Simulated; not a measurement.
# How long does r²SCAN take for C5H8BN?

C5H8BN (SMILES Bc1cccn1C) has 15 atoms, and is taken here as neutral and with spin multiplicity 1. A run at the r²SCAN-D4/def2-SVP level (138 basis functions) needed 2.1 s, on 2 threads of an Intel Xeon Platinum 8488C (Sapphire Rapids). Every run below took under ten seconds.

Neighbour distances include: C–N 1.34 to 1.44 Å, C–C 1.38 to 1.40 Å, B–C 1.51 Å, C–H 1.07 to 1.09 Å. Single points, run with an electronic-structure code. Hardware for each run: 2 threads of an Intel Xeon Platinum 8488C (Sapphire Rapids).

| Method | Basis | Energy (hartree) | HOMO–LUMO gap (eV) | Wall time | Notes |
| --- | --- | --- | --- | --- | --- |
| r²SCAN-D4 | def2-SVP (138 functions) | −274.56226 | 3.85 | 2.1 s | no search from other starts |
| HF | STO-3G (43 functions) | −269.76918 | – | 0.26 s |  |

No cost ratio is given, since the runs differ in settings.

The r²SCAN-D4/def2-SVP run was launched with `dft run input.yaml --threads 2 --pin off --max-ram 5220MiB --events-out events.jsonl --progress --plain --runs-dir runs`.

Times are wall-clock times, each measured once on a shared host, where other jobs can slow it. The program was a development build of December 2026, and later builds may differ in speed. Unless noted, its times include a search for a lower state from other starts. Results belong to these settings; their convergence is not shown here.
